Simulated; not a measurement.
# CH4OSb at 4 levels of theory: results, times and hardware

CH4OSb (SMILES [CH3][Sb][OH]) has 7 atoms, and is taken here as neutral and with spin multiplicity 2. A run at the CCSD(T)/def2-SVP level (74 basis functions) needed 23 s, on 1 thread of an Arm Neoverse V1. Every run below took under a minute.

Neighbour distances: Sb–O 2.04 Å, C–Sb 2.19 Å, O–H 0.98 Å, C–H 1.11 Å. Single points, run with an electronic-structure code. Settings: unrestricted; core potential. Each one ran with 1 thread of an Arm Neoverse V1.

| Method | Basis | Energy (hartree) | Correlation energy (hartree) | Dipole (D) | Wall time | Notes |
| --- | --- | --- | --- | --- | --- | --- |
| PBE0 | def2-TZVPD (169 functions) | −355.91024 | – | 1.37 | 11 s | also forces |
| MP2 | def2-TZVPP (168 functions) | −355.12507 | −0.75658 | – | 11 s | 6 frozen orbitals |
| CCSD(T) | def2-SVP (74 functions) | −354.69534 | −0.48533 | – | 23 s | 6 frozen orbitals |

No ratio to PBE0/def2-TZVPD is drawn for MP2/def2-TZVPP or CCSD(T)/def2-SVP, since the runs differ in settings.

Another geometry was used too. Neighbour distances: Sb–O 2.00 Å, C–Sb 2.19 Å, O–H 0.96 Å, C–H 1.08 Å. Single point, run with an electronic-structure code. Settings: def2-SVP (74 functions); unrestricted; no search from other starts; core potential. r²SCAN-D4 took 3.9 s on 1 thread of an Arm Neoverse V1. Result: energy −355.90713 hartree.

The CCSD(T)/def2-SVP run was launched with `dft run input.yaml --threads 1 --pin off --max-ram 2610MiB --events-out events.jsonl --progress --plain --runs-dir runs`.

Times are wall-clock times, each measured once on a host shared with other jobs, which makes it rough. The program was a development build of December 2026, and later builds may differ in speed. Unless noted, its times include a search for a lower state from other starts. The results hold for the settings shown, and need not be converged.
